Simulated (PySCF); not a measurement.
# What LDA and CCSD(T) cost for CHO

CHO has 3 atoms, and is taken here with a charge of −1 and with spin multiplicity 3, which need not be its ground state. A run at the CCSD(T)/aug-cc-pVTZ level (115 basis functions) took 3.2 min in PySCF, on 1 thread of an Arm Neoverse V2. Every run below took under five minutes.

Neighbour distances: C–O 1.17 Å, C–H 1.13 Å. Single points, run with PySCF 2.14.0 (with in-house routines). Settings: unrestricted.

| Method | Basis | Energy (hartree) | Correlation energy (hartree) | Wall time | Hardware | Notes |
| --- | --- | --- | --- | --- | --- | --- |
| HF | aug-cc-pVTZ (115 functions) | −113.23814 | – | 0.63 s | 1 thread, Arm Neoverse V2 | density fitting |
| B3LYP-D3(BJ) | ma-def2-TZVP (76 functions) | −113.88111 | – | 1.1 s | 1 thread, Arm Neoverse V2 | density fitting |
| HSE06 | ma-def2-TZVP (76 functions) | −113.75690 | – | 2.4 s | 1 thread, Arm Neoverse V1 | density fitting |
| PBE0-D3(BJ) | ma-def2-TZVP (76 functions) | −113.74606 | – | 0.99 s | 1 thread, Arm Neoverse V1 | density fitting |
| MP2 | aug-cc-pVTZ (115 functions) | −113.62720 | −0.38894 | 4.7 s | 1 thread, Arm Neoverse V2 | 2 frozen orbitals |
| CCSD(T) | aug-cc-pVTZ (115 functions) | −113.65213 | −0.41386 | 3.2 min | 1 thread, Arm Neoverse V2 | 2 frozen orbitals |

At the same numerical settings on the same kind of machine, CCSD(T)/aug-cc-pVTZ took about 41 times as long as MP2/aug-cc-pVTZ. The highest filled level lies above zero in at least one run, where the extra charge is then held only by the finite basis. MP2/aug-cc-pVTZ gives 94 % of the correlation energy of CCSD(T)/aug-cc-pVTZ.

Another geometry was used too. Neighbour distances: C–O 1.26 Å, C–H 1.14 Å. Single points, computed with PySCF 2.14.0 (with in-house routines). Settings: unrestricted; density fitting. Each run used 1 thread of an Arm Neoverse V2.

| Method | Basis | Energy (hartree) | Wall time |
| --- | --- | --- | --- |
| LDA | 6-311++G(2d,2p) (64 functions) | −112.97411 | 2.2 s |
| r²SCAN-D3(BJ) | ma-def2-TZVP (76 functions) | −113.82148 | 2.4 s |

No ratio is drawn from the two times, since the runs differ in settings. The highest filled level lies above zero in at least one run, where the extra charge is then held only by the finite basis.

Times are wall-clock times, each measured once on a host shared with other jobs, which makes it rough. The results hold for the settings shown, and need not be converged.
